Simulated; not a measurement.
# AlN2H4Cl at 8 levels of theory: results, times and hardware

AlN2H4Cl has 8 atoms, and is taken here with a charge of +1 and with spin multiplicity 2. A run at the CCSD(T)/def2-TZVPP level (202 basis functions) took 3.2 min, on 4 threads of an Arm Neoverse V1. Every run below took under five minutes.

Neighbour distances: Al–Cl 2.10 Å, Al–N 1.76 Å, N–H 1.01 Å. Single points, computed with an electronic-structure code. Settings: unrestricted. Each run used 4 threads of an Arm Neoverse V1.

| Method | Basis | Energy (hartree) | Correlation energy (hartree) | Wall time | Notes |
| --- | --- | --- | --- | --- | --- |
| PBE-D4 | def2-TZVPP (202 functions) | −813.98000 | – | 15 s |  |
| r²SCAN-D4 | def2-TZVPP (202 functions) | −814.32060 | – | 17 s |  |
| B3LYP-D4 | def2-TZVPP (202 functions) | −814.47821 | – | 9.5 s |  |
| PBE0-D4 | def2-TZVPP (202 functions) | −814.03644 | – | 6.0 s |  |
| ωB97M-V | def2-TZVPP (202 functions) | −814.33423 | – | 33 s |  |
| B2PLYP | def2-TZVPP (202 functions) | −814.09322 | – | 16 s | 12 frozen orbitals |
| MP2 | def2-QZVPP (374 functions) | −813.28330 | −0.68997 | 61 s | 12 frozen orbitals |
| CCSD(T) | def2-TZVPP (202 functions) | −813.27699 | −0.70891 | 3.2 min | 12 frozen orbitals |

No ratio to PBE-D4/def2-TZVPP is drawn for the higher levels, because of different settings or searches for a lower state. The T1 diagnostic reaches 0.052, so coupled cluster is less dependable here than usual.

The CCSD(T)/def2-TZVPP run was launched with `dft run in.yaml --threads 4 --pin off --events-out ev --progress --plain --max-ram 10444MiB`.

Times are wall-clock times, each measured once on a host shared with other jobs, which makes it rough. The program was a development build of December 2026, and later builds may differ in speed. Unless noted, its times include a search for a lower state from other starts. The results hold for the settings shown, and need not be converged.
